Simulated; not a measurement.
# How long does r²SCAN take for Zn36NO34?

The system is a supercell of composition Zn36NO34. A run at the r²SCAN level (71 atoms, 2×2×2 shifted k mesh) took 5.4 min, on 8 threads of an Arm Neoverse V2. Every run below took under ten minutes.

Cell: 71 atoms, edges of 9.840, 9.840 and 10.588 Å, angles of 90°, 90° and 120°, 12.50 Å³ per atom. Single points with forces, run with an electronic-structure code. Settings: spin-polarised; total moment held. Each one ran with 8 threads of an Arm Neoverse V2.
- PBE (plane waves to 420 eV with PAW (an earlier set); 1×1×1 mesh; started from an earlier run): 9.5 s; gap 0.06 eV, largest force 0.008 eV/Å, net moment 1.00 μB
- r²SCAN (plane waves to 500 eV with PAW (an earlier set); 2×2×2 shifted mesh): 5.4 min; no gap, largest force 0.276 eV/Å, net moment 1.00 μB

No ratio is drawn from the two times, since the runs differ in settings.

The r²SCAN run was launched with `dft run input.yaml --threads 8 --pin off --max-ram 19783MiB --backend cpu --events-out ev --progress --plain --runs-dir out`.

Each time is the wall time of a single run on a host shared with other jobs, which makes it rough. The times of the program are those of a development build of December 2026. With spin, its times can include a search for a lower state. Gaps lie between the cell's highest filled and lowest empty level on the k mesh. The 1×1×1 mesh is coarse, and a denser one would cost more. The results hold for the settings shown, and need not be converged.
